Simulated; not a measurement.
C6H7Cl: results and run times by method

C6H7Cl (SMILES ClC12CC=CC1C2) has 14 atoms, and is taken here as neutral and with spin multiplicity 1. A run at the CCSD(T)/def2-SVP level (137 basis functions) needed 23 s, on 4 threads of an Arm Neoverse V1. Every run below took under a minute.

Neighbour distances: C–Cl 1.78 Å, C–C 1.34 to 1.53 Å, C–H 1.09 to 1.10 Å. Single points, computed with an electronic-structure code. Hardware for each run: 4 threads of an Arm Neoverse V1.

Method   Basis                       Energy (hartree)  Correlation energy (hartree)  Wall time  Notes
MP2      def2-TZVPP (326 functions)  −691.98678        −1.16636                      12 s       11 frozen orbitals
CCSD(T)  def2-SVP (137 functions)    −691.45026        −1.03845                      23 s       11 frozen orbitals

No ratio is drawn from the two times, since the runs differ in settings.

Another geometry was used too. Neighbour distances: C–Cl 1.75 Å, C–C 1.33 to 1.52 Å, C–H 1.08 to 1.09 Å. Single point, computed with an electronic-structure code. Settings: def2-SVP (137 functions); no search from other starts. r²SCAN-D4 took 2.2 s on 4 threads of an Arm Neoverse V1. Result: energy −692.51718 hartree.

The CCSD(T)/def2-SVP run was launched with:
    dft run input.yaml --threads 4 --pin off --max-ram 7830MiB --events-out events.jsonl --progress --plain --runs-dir runs

Each time is the wall time of a single run on a host shared with other jobs, which makes it rough. The times of the program are those of a development build of December 2026. Unless noted, its times include a search for a lower state from other starts. Results belong to these settings; their convergence is not shown here.
